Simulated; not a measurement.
# How long does r²SCAN take for Rb3Ti3I?

The system is a crystal of composition Rb3Ti3I. A run at the r²SCAN level (7 atoms, 6×6×6 k mesh) took 5.4 min, on 1 thread of an Intel Xeon at 2.7 GHz.

Cell: 7 atoms, space group R-3m, edges of 7.614 Å, angles of 50.6°, 34.72 Å³ per atom. Single points with forces, stress and populations, computed with an electronic-structure code. Settings: a 6×6×6 k mesh; spin-polarised. Each run used 1 thread of an Intel Xeon at 2.7 GHz.
- PBE (plane waves to 420 eV with PAW; also bands on a path, DOS, Bader charges and fields on a grid): 4.7 min; no gap, pressure 0.0 GPa, net moment 7.87 μB
- r²SCAN (plane waves to 500 eV with PAW): 5.4 min; no gap, pressure 0.4 GPa, net moment 9.53 μB

No cost ratio is given, since the runs differ in settings.

The r²SCAN run was launched with `dft run input.yaml --threads 1 --pin off --max-ram 2560MiB --backend cpu --events-out ev --progress --plain --runs-dir out`.

Times are wall-clock times, each measured once on a shared host, where other jobs can slow it. The times of the program are those of a development build of December 2026. With spin, its times can include a search for a lower state. Some runs may not have reached the lowest state. The results hold for the settings shown, and need not be converged.
